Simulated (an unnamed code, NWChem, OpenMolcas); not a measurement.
# Timings for NaH: PBE, CCSD(T) and more

NaH has 2 atoms, and is taken here as neutral and with spin multiplicity 1. A geometry optimisation at the CCSD(T)/aug-cc-pVTZ level (73 basis functions) needed 21 s in the unnamed code, on 1 thread of an Arm Neoverse V2.

Neighbour distances at the start: Na–H 1.97 Å. Geometry optimisations, run with the unnamed code. Settings: aug-cc-pVTZ (73 functions).

| Method | Energy (hartree) | Correlation energy (hartree) | Dipole (D) | Wall time | Hardware |
| --- | --- | --- | --- | --- | --- |
| PBE-D4 | −162.73382 | – | 5.81 | 4.1 s | 1 thread, Arm Neoverse V2 |
| r²SCAN-D4 | −162.81874 | – | 6.45 | 4.0 s | 1 thread, Intel Xeon 6975P-C (Granite Rapids) |
| HF | −162.39116 | – | 7.14 | 1.3 s | 1 thread, Arm Neoverse V2 |
| B3LYP-D4 | −162.87246 | – | 6.05 | 5.5 s | 1 thread, Arm Neoverse V2 |
| PBE0-D4 | −162.74731 | – | 6.26 | 4.6 s | 1 thread, Arm Neoverse V2 |
| ωB97X-V | −162.81594 | – | 6.66 | 15 s | 1 thread, Arm Neoverse V2 |
| MP2 | −162.43300 | −0.04200 | – | 3.0 s | 1 thread, Arm Neoverse V2 |
| CCSD(T) | −162.44327 | −0.05223 | – | 21 s | 1 thread, Arm Neoverse V2 |

No ratio to PBE-D4 is drawn for the higher levels, because of different hardware or possibly different numbers of steps.

Another geometry was used too. Neighbour distances: Na–H 1.89 Å. Single points, run with the unnamed code. Settings: def2-TZVPP (46 functions). Each one ran with 2 threads of an AMD EPYC 7R13 (Zen 3).

| Method | Energy (hartree) | Correlation energy (hartree) | HOMO–LUMO gap (eV) | Wall time | Notes |
| --- | --- | --- | --- | --- | --- |
| revPBE-D4 | −162.81076 | – | 2.38 | 0.21 s |  |
| PBE-QIDH | −162.70357 | – | – | 0.36 s | 1 frozen orbital |
| RPA@PBE | −162.68985 | −0.31132 | – | 0.40 s | 1 frozen orbital |

No ratio to revPBE-D4 is drawn for PBE-QIDH or RPA@PBE, because of a very short run.

Neighbour distances: Na–H 1.89 Å. Single points, run with NWChem 7.3.0. Settings: def2-TZVPPD (52 functions). Each one ran with 1 thread of an Intel Xeon Platinum 8488C (Sapphire Rapids).

| Method | Energy (hartree) | Correlation energy (hartree) | HOMO–LUMO gap (eV) | Dipole (D) | Notes |
| --- | --- | --- | --- | --- | --- |
| PBE | −162.72819 | – | 2.42 | 5.73 | also forces |
| r²SCAN | −162.81371 | – | 3.03 | 6.35 | also forces |
| HF | −162.38585 | – | 7.35 | 6.96 | also forces |
| PBE0 | −162.74190 | – | 3.84 | 6.18 | also forces |
| B2PLYP | −162.77559 | – | – | – | 1 frozen orbital |
| MP2 | −162.57704 | −0.19118 | – | – | 1 frozen orbital; also forces |
| MP3 | −162.58717 | −0.20132 | – | – | 1 frozen orbital |
| CCSD(T) | −162.59350 | −0.20765 | – | – | 1 frozen orbital |

MP2 gives 92 % of the correlation energy of CCSD(T).

The geometry is the same as just above. Single points, computed with OpenMolcas 26.06. Hardware for each run: 1 thread of an Intel Xeon Platinum 8375C (Ice Lake).

| Method | Basis | Energy (hartree) | Correlation energy (hartree) | HOMO–LUMO gap (eV) | Dipole (D) | Notes |
| --- | --- | --- | --- | --- | --- | --- |
| PBE | 6-311+G** (36 functions) | −162.72285 | – | 2.40 | 5.75 | also forces |
| B3LYP | 6-311+G** (36 functions) | −162.86069 | – | 3.46 | 6.02 | also forces |
| B2PLYP | 6-311G** (32 functions) | −162.75330 | – | – | – | 1 frozen orbital |
| MP2 | 6-311G** (32 functions) | −162.51764 | −0.13896 | – | – | 1 frozen orbital |
| CCSD(T) | def2-SVPD (26 functions) | −162.36073 | −0.03560 | – | – | 1 frozen orbital |

On like hardware and at like settings, B3LYP/6-311+G** took about as long as PBE/6-311+G**. No ratio to PBE/6-311+G** is drawn for B2PLYP/6-311G**, MP2/6-311G** or CCSD(T)/def2-SVPD, since the runs differ in settings.

The CCSD(T)/aug-cc-pVTZ run was launched with `dft run input.yaml --threads 1 --pin off --max-ram 2560MiB --backend cpu --events-out ev --progress --plain --runs-dir out`.

Each time is the wall time of a single run on a shared host, where other jobs can slow it. The times of the unnamed code are those of a development build of December 2026. Unless noted, its times include a search for a lower state from other starts. The results hold for the settings shown, and need not be converged.
